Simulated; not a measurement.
# What PBE and r²SCAN cost for ZrBr3

The system is a crystal of composition ZrBr3. A run at the r²SCAN level (8 atoms, 6×6×4 k mesh) finished in 2.3 min, on 1 thread of an Intel Xeon 6975P-C (Granite Rapids).

Cell: 8 atoms, space group C2/m, edges of 6.633, 6.633 and 7.720 Å, angles of 97.4°, 97.4° and 121.7°, 34.87 Å³ per atom. Single points with forces, stress and populations, computed with an electronic-structure code. Settings: a 6×6×4 k mesh; spin-polarised. Each one ran with 1 thread of an Intel Xeon 6975P-C (Granite Rapids).
- PBE (plane waves to 420 eV with PAW; also bands on a path, DOS, Bader charges and fields on a grid): 3.6 min; no gap, pressure 0.0 GPa, largest force 0.007 eV/Å, net moment 1.98 μB
- r²SCAN (plane waves to 500 eV with PAW): 2.3 min; gap 0.24 eV, pressure −0.6 GPa, largest force 0.046 eV/Å, net moment 2.00 μB

No ratio is drawn from the two times, since the runs differ in settings.

The r²SCAN run was launched with `dft run input.yaml --threads 1 --pin off --max-ram 2560MiB --backend cpu --events-out ev --progress --plain --runs-dir out`.

Times are wall-clock times, each measured once on a host shared with other jobs, which makes it rough. The program was a development build of December 2026, and later builds may differ in speed. With spin, its times can include a search for a lower state. Gaps are read on the k mesh, which can miss the band edges. Some runs may not have reached the lowest state. The results hold for the settings shown, and need not be converged.
